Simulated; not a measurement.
# How long does CCSD(T) take for CH2BBrZn?

CH2BBrZn (SMILES [ZnH][CH]=BBr) has 6 atoms, and is taken here as neutral and with spin multiplicity 1. A run at the CCSD(T)/def2-SVP level (101 basis functions) took 14 s, on 1 thread of an Intel Xeon 6975P-C (Granite Rapids). Every run below took under a minute.

Neighbour distances include: B–Br 1.85 Å, Zn–C 1.92 Å, B–C 1.37 Å, Zn–H 1.53 Å. Single points, computed with an electronic-structure code. Hardware for each run: 1 thread of an Intel Xeon 6975P-C (Granite Rapids).

| Method | Basis | Energy (hartree) | Correlation energy (hartree) | Wall time | Notes |
| --- | --- | --- | --- | --- | --- |
| MP2 | def2-TZVPP (202 functions) | −4415.29944 | −1.37720 | 6.3 s | 16 frozen orbitals |
| CCSD(T) | def2-SVP (101 functions) | −4414.12989 | −0.83793 | 14 s | 16 frozen orbitals |

No cost ratio is given, since the runs differ in settings.

The CCSD(T)/def2-SVP run was launched with `dft run input.yaml --threads 1 --pin off --max-ram 2610MiB --events-out events.jsonl --progress --plain --runs-dir runs`.

Each time is the wall time of a single run on a host shared with other jobs, which makes it rough. The program was a development build of December 2026, and later builds may differ in speed. Unless noted, its times include a search for a lower state from other starts. Results belong to these settings; their convergence is not shown here.
